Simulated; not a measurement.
# The cost of calculations on C4H7FSi

C4H7FSi has 13 atoms, and is taken here with a charge of +1 and with spin multiplicity 2. A run at the HSE06/6-31G* level (102 basis functions) took 7.0 s, on 4 threads of an Arm Neoverse V2. Every run below took under ten seconds.

Neighbour distances include: Si–F 1.61 Å, Si–C 1.85 Å, C–C 1.33 Å, Si–H 1.49 Å. Single point, computed with an electronic-structure code. Settings: 6-31G* (102 functions); unrestricted. HSE06 took 7.0 s on 4 threads of an Arm Neoverse V2. Result: energy −545.17355 hartree.

Another geometry was used too. Neighbour distances include: Si–F 1.58 Å, Si–C 1.73 to 2.03 Å, C–C 1.32 to 1.40 Å, Si–H 1.62 Å. The geometry need not be a minimum. Single point with forces, run with an electronic-structure code. Settings: 6-31G* (102 functions); unrestricted. r²SCANh took 8.0 s on 4 threads of an Arm Neoverse V2. Result: energy −545.29433 hartree.

The HSE06 run was launched with `dft run in.yaml --threads 4 --pin off --events-out ev --progress --plain --max-ram 10444MiB`.

Times are wall-clock times, each measured once on a shared host, where other jobs can slow it. The times of the program are those of a development build of December 2026. Unless noted, its times include a search for a lower state from other starts. Results belong to these settings; their convergence is not shown here.
